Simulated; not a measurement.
# C2HMgP at 2 levels of theory: results, times and hardware

C2HMgP (SMILES [MgH][C]C#P) has 5 atoms, and is taken here as neutral and with spin multiplicity 1. A run at the r²SCAN-D4/def2-SVP level (69 basis functions) took 11 s, on 1 thread of an Arm Neoverse V1. Every run below took under a minute.

Neighbour distances: C–P 1.69 Å, Mg–C 2.06 Å, C–C 1.24 Å, Mg–H 1.61 Å. Single points, run with an electronic-structure code. Each one ran with 1 thread of an Arm Neoverse V1.
- r²SCAN-D4 (def2-SVP, 69 functions; no search from other starts): 11 s; energy −617.75234 hartree
- HF (STO-3G, 29 functions): 0.66 s; energy −609.24872 hartree

No ratio is drawn from the two times, since the runs differ in settings.

The r²SCAN-D4/def2-SVP run was launched with `dft run input.yaml --threads 1 --pin off --max-ram 2610MiB --events-out events.jsonl --progress --plain --runs-dir runs`.

Times are wall-clock times, each measured once on a host shared with other jobs, which makes it rough. The times of the program are those of a development build of December 2026. Unless noted, its times include a search for a lower state from other starts. The results hold for the settings shown, and need not be converged.
